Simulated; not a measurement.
# Ag4Sb: results and run times by method

Ag4Sb has 5 atoms, and is taken here with a charge of +1 and with spin multiplicity 1. A run at the CCSD(T)/def2-SVP level (150 basis functions) needed 4.5 min, on 4 threads of an Arm Neoverse V1, building on an earlier run.

Neighbour distances: Ag–Sb 2.71 to 2.79 Å, Ag–Ag 2.91 Å. Single points, computed with an electronic-structure code. Settings: no search from other starts; core potential; started from an earlier run. Each run used 4 threads of an Arm Neoverse V1.

| Method | Basis | Energy (hartree) | Correlation energy (hartree) | HOMO–LUMO gap (eV) | Wall time | Notes |
| --- | --- | --- | --- | --- | --- | --- |
| BLYP-D4 | def2-TZVP (210 functions) | −827.99842 | – | 2.42 | 6.0 s |  |
| PBE-D4 | def2-TZVP (210 functions) | −828.21603 | – | 2.51 | 5.5 s | also forces |
| r²SCAN-D4 | def2-TZVP (210 functions) | −828.44382 | – | 2.78 | 10 s |  |
| B3LYP-D4 | def2-TZVP (210 functions) | −828.45475 | – | 3.59 | 8.0 s |  |
| HSE06-D4 | def2-TZVP (210 functions) | −828.14009 | – | 3.26 | 8.0 s |  |
| PBE0-D4 | def2-TZVP (210 functions) | −828.14419 | – | 3.98 | 9.0 s |  |
| MP2 | def2-TZVP (210 functions) | −825.93088 | −2.27029 | – | 7.5 s | 4 frozen orbitals |
| CCSD(T) | def2-SVP (150 functions) | −824.99473 | −1.47423 | – | 4.5 min | 4 frozen orbitals |

No ratio to PBE-D4/def2-TZVP is drawn for the higher levels, since the runs differ in settings.

The CCSD(T)/def2-SVP run was launched with `dft run in.yaml --threads 4 --pin off --events-out ev --progress --plain --max-ram 4787MiB`.

Each time is the wall time of a single run on a shared host, where other jobs can slow it. The program was a development build of December 2026, and later builds may differ in speed. The results hold for the settings shown, and need not be converged.
